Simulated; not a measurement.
C4H5FN2O: results and run times by method

C4H5FN2O (SMILES COc1c[nH]c(F)n1) has 13 atoms, and is taken here as neutral and with spin multiplicity 1. A run at the CCSD(T)/def2-SVP level (137 basis functions) finished in 31 s, on 4 threads of an Arm Neoverse V1. Every run below took under a minute.

Neighbour distances include: C–F 1.32 Å, C–O 1.34 to 1.42 Å, C–N 1.30 to 1.40 Å, C–C 1.38 Å. Single points, computed with an electronic-structure code. Hardware for each run: 4 threads of an Arm Neoverse V1.

Method   Basis                       Energy (hartree)  Correlation energy (hartree)  Wall time  Notes
MP2      def2-TZVPP (318 functions)  −439.24387        −1.51659                      7.5 s      8 frozen orbitals
CCSD(T)  def2-SVP (137 functions)    −438.50710        −1.29108                      31 s       8 frozen orbitals

No ratio is drawn from the two times, since the runs differ in settings.

Another geometry was used too. Neighbour distances include: C–F 1.32 Å, C–O 1.34 to 1.42 Å, C–N 1.30 to 1.38 Å, C–C 1.37 Å. Single point, run with an electronic-structure code. Settings: def2-SVP (137 functions); no search from other starts. r²SCAN-D4 took 1.7 s on 4 threads of an Arm Neoverse V1. Result: energy −439.42805 hartree.

The CCSD(T)/def2-SVP run was launched with:
    dft run input.yaml --threads 4 --pin off --max-ram 7830MiB --events-out events.jsonl --progress --plain --runs-dir runs

Times are wall-clock times, each measured once on a host shared with other jobs, which makes it rough. The program was a development build of December 2026, and later builds may differ in speed. Unless noted, its times include a search for a lower state from other starts. Results belong to these settings; their convergence is not shown here.
